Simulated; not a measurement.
# CH7GeNSi: results and run times by method

CH7GeNSi has 11 atoms, and is taken here as neutral and with spin multiplicity 1. A run at the CCSD(T)/def2-SVP level (113 basis functions) finished in 13 s, on 2 threads of an Arm Neoverse V1. Every run below took under a minute.

Neighbour distances include: Ge–Si 2.85 Å, Ge–N 2.25 Å, Ge–C 2.09 Å, Si–N 1.82 Å. Single points, run with an electronic-structure code. Each run used 2 threads of an Arm Neoverse V1.
- PBE0 (def2-TZVPD, 234 functions; also forces): 10 s; energy −2463.12553 hartree, HOMO–LUMO gap 4.76 eV, dipole 2.74 D
- MP2 (def2-TZVPP, 250 functions; 16 frozen orbitals): 7.5 s; energy −2461.51426 hartree, correlation energy −0.76448 hartree
- CCSD(T) (def2-SVP, 113 functions; 16 frozen orbitals): 13 s; energy −2460.97211 hartree, correlation energy −0.70218 hartree

No ratio to PBE0/def2-TZVPD is drawn for MP2/def2-TZVPP or CCSD(T)/def2-SVP, since the runs differ in settings.

The CCSD(T)/def2-SVP run was launched with `dft run input.yaml --threads 2 --pin off --max-ram 4350MiB --events-out events.jsonl --progress --plain --runs-dir runs`.

Times are wall-clock times, each measured once on a host shared with other jobs, which makes it rough. The program was a development build of December 2026, and later builds may differ in speed. Unless noted, its times include a search for a lower state from other starts. Results belong to these settings; their convergence is not shown here.
